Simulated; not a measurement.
How long does CCSD(T) take for Si3H2Cl?

Si3H2Cl (SMILES [Si]#[Si][SiH2]Cl) has 6 atoms, and is taken here as neutral and with spin multiplicity 2. A run at the CCSD(T)/def2-SVP level (82 basis functions) finished in 74 s, on 1 thread of an Intel Xeon at 2.5 GHz (Skylake/Cascade Lake).

Neighbour distances: Si–Cl 2.12 Å, Si–Si 2.16 to 2.27 Å, Si–H 1.48 Å. Single points, run with an electronic-structure code. Settings: unrestricted. Each run used 1 thread of an Intel Xeon at 2.5 GHz (Skylake/Cascade Lake).

Method     Basis                    Energy (hartree)  Wall time  Notes
r²SCAN-D4  def2-SVP (82 functions)  −1329.28558       17 s       no search from other starts
HF         STO-3G (38 functions)    −1312.46005       20 s

No ratio is drawn from the two times, since the runs differ in settings. ⟨S²⟩ of the unrestricted determinant reaches 1.54, against 0.75 for a pure spin state. A busy host probably lengthened the run of HF/STO-3G.

Another geometry was used too. Neighbour distances: Si–Cl 2.07 Å, Si–Si 2.15 to 2.33 Å, Si–H 1.49 Å. Single point, run with an electronic-structure code. Settings: def2-SVP (82 functions); unrestricted. CCSD(T) (20 frozen orbitals) took 74 s on 1 thread of an Intel Xeon at 2.5 GHz (Skylake/Cascade Lake). Result: energy −1327.42527 hartree, correlation energy −0.44133 hartree.

⟨S²⟩ of the unrestricted determinant reaches 1.39, against 0.75 for a pure spin state. The T1 diagnostic reaches 0.063, so coupled cluster is less dependable here than usual.

The CCSD(T)/def2-SVP run was launched with:
    dft run input.yaml --threads 1 --pin off --max-ram 2610MiB --events-out events.jsonl --progress --plain --runs-dir runs

Each time is the wall time of a single run on a shared host, where other jobs can slow it. The times of the program are those of a development build of December 2026. Unless noted, its times include a search for a lower state from other starts. The results hold for the settings shown, and need not be converged.
